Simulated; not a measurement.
# The cost of calculations on Ga16N15

The system is a supercell of composition Ga16N15 with a charge of +1 per cell. A run at the HSE06 level (31 atoms, 1×1×1 shifted k mesh) took 9.4 s, on one NVIDIA H100 GPU and 2 threads of an AMD EPYC 7R13 (Zen 3), building on an earlier run.

Cell: 31 atoms, edges of 6.437, 6.437 and 10.486 Å, angles of 90°, 90° and 120°, 12.14 Å³ per atom. Single points with forces, computed with an electronic-structure code. Settings: a 1×1×1 shifted k mesh; no spin polarisation. Each one ran with one NVIDIA H100 GPU and 2 threads of an AMD EPYC 7R13 (Zen 3).

| Method | Basis | Gap (eV) | Largest force (eV/Å) | Wall time | Notes |
| --- | --- | --- | --- | --- | --- |
| LDA | PAW, 420 eV | 2.15 | 0.393 | 4.7 s |  |
| PBE | PAW, 550 eV | 2.22 | 0.021 | 8.9 s |  |
| r²SCAN | PAW, 500 eV | 2.54 | 0.246 | 10 s |  |
| HSE06 | PAW, 420 eV | 3.24 | 0.372 | 9.4 s | started from an earlier run; also populations and analysis of states |

No ratio to PBE is drawn for r²SCAN or HSE06, since the runs differ in settings. From LDA to HSE06 the gap goes from 2.15 to 3.24 eV. At one k point in this cell, the results of HSE06 may be off.

Each time is the wall time of a single run on a host shared with other jobs, which makes it rough. Other jobs may have used the GPU too. The times of the program are those of a development build of December 2026. Gaps lie between the cell's highest filled and lowest empty level on the k mesh. The 1×1×1 mesh is coarse, and a denser one would cost more. Results belong to these settings; their convergence is not shown here.
